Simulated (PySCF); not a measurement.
C3H7O2S at 2 levels of theory: results, times and hardware

C3H7O2S (SMILES C[CH-]S(C)(=O)=O) has 13 atoms, and is taken here with a charge of −1 and with spin multiplicity 1. An NMR calculation at the PBE0/pcSseg-1 level (144 basis functions) took 19 s in PySCF, on 1 thread of an Intel Xeon Platinum 8488C (Sapphire Rapids). Every run below took under a minute.

Neighbour distances: S–O 1.46 to 1.47 Å, C–S 1.71 to 1.90 Å, C–C 1.51 Å, C–H 1.08 to 1.11 Å. NMR calculations, computed with PySCF 2.14.0 (with in-house routines). Settings: pcSseg-1 (144 functions); density fitting. Each one ran with 1 thread of an Intel Xeon Platinum 8488C (Sapphire Rapids).

Method    Mean C shielding (ppm)  Mean H shielding (ppm)  HOMO–LUMO gap (eV)  Wall time  Notes
PBE0      147.2                   30.09                   5.77                19 s       also field gradients
mPW1PW91  146.7                   30.04                   6.24                16 s       continuum solvent, cyclohexane

No cost ratio is given, since the runs differ in settings.

Each time is the wall time of a single run on a host shared with other jobs, which makes it rough. The results hold for the settings shown, and need not be converged.
